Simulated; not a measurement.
# How long does HSE06 take for Cd13Zn3Te16?

The system is a periodic cell of composition Cd13Zn3Te16. A run at the HSE06 level (64 atoms, 1×1×1 k mesh) finished in 84 s, on one NVIDIA GB300 GPU and 8 threads of an Arm Neoverse V2.

Cell: 64 atoms, space group P1, edges of 12.816 Å, angles of 90°, 32.89 Å³ per atom. Single points with forces, populations and analysis of states, run with an electronic-structure code. Settings: a 1×1×1 k mesh; no spin polarisation. Each one ran with one NVIDIA GB300 GPU and 8 threads of an Arm Neoverse V2.

| Method | Basis | Gap (eV) | Largest force (eV/Å) | Wall time |
| --- | --- | --- | --- | --- |
| PBE | PAW, 420 eV | 0.81 | 0.066 | 4.8 s |
| r²SCAN | PAW, 500 eV | 1.32 | 0.080 | 7.9 s |
| HSE06 | PAW, 420 eV | 1.73 | 0.110 | 84 s |

No ratio to PBE is drawn for r²SCAN or HSE06, because of different settings or a GPU on a shared host. The gap is 0.92 eV wider with HSE06 than with PBE.

The HSE06 run was launched with `dft run in.yaml --threads 8 --pin off --max-ram 118750MiB --runs-dir r --events-out ev --progress --plain --backend cuda --devices 0,`.

Times are wall-clock times, each measured once on a host shared with other jobs, which makes it rough. Other jobs may have used the GPU too. The program was a development build of December 2026, and later builds may differ in speed. Gaps are read on the k mesh, which can miss the band edges. The results hold for the settings shown, and need not be converged.
